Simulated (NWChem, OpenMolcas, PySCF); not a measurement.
Timings for CH5BO: PBE, MP2 and more

CH5BO has 8 atoms, and is taken here with a charge of +1 and with spin multiplicity 2. A run at the MP2/6-311+G** level (96 basis functions) finished in NWChem, on 1 thread of an Intel Xeon at 2.3 GHz.

Neighbour distances include: B–O 1.36 Å, B–C 1.56 Å, O–H 0.96 Å, C–H 1.09 to 1.10 Å. Single points, computed with OpenMolcas 26.06. Settings: 6-311+G** (96 functions); unrestricted. Each one ran with 1 thread of an Arm Neoverse V1.

Method  Energy (hartree)  Wall time
PBE     −140.69949        79 s
revPBE  −140.84109        73 s
M06-L   −140.86125        1.9 min
r²SCAN  −140.79761        1.7 min
HF      −140.02008        14 s
B3LYP   −140.88449        74 s
BHLYP   −140.78917        68 s
PBE0    −140.70339        71 s

On like hardware and at like settings, r²SCAN took about 1.3 times as long as PBE, and PBE0 about 0.90 times. A ratio under one can come from fewer iterations or a quieter host.

The geometry is the same as above. Single points, computed with PySCF 2.14.0. Settings: 6-311+G** (96 functions); unrestricted. Each run used 1 thread of an Arm Neoverse V1.

Method  Energy (hartree)  Notes
ωB97X   −140.82893
B2PLYP  −140.73270        3 frozen orbitals

The geometry is the same as above. Single points, computed with NWChem 7.3.0. Settings: 6-311+G** (96 functions); unrestricted. Hardware for each run: 1 thread of an Intel Xeon at 2.3 GHz.

Method  Energy (hartree)  Correlation energy (hartree)  Notes
HF      −140.02008        –
B3LYP   −140.88449        –
MP2     −140.45175        −0.43167                      3 frozen orbitals

No ratio to HF is drawn for B3LYP or MP2, since the runs differ in settings.

The MP2 run was launched with:
    nwchem ch5bo.nw > ch5bo.out

Times are wall-clock times, each measured once on a shared host, where other jobs can slow it. The results hold for the settings shown, and need not be converged.
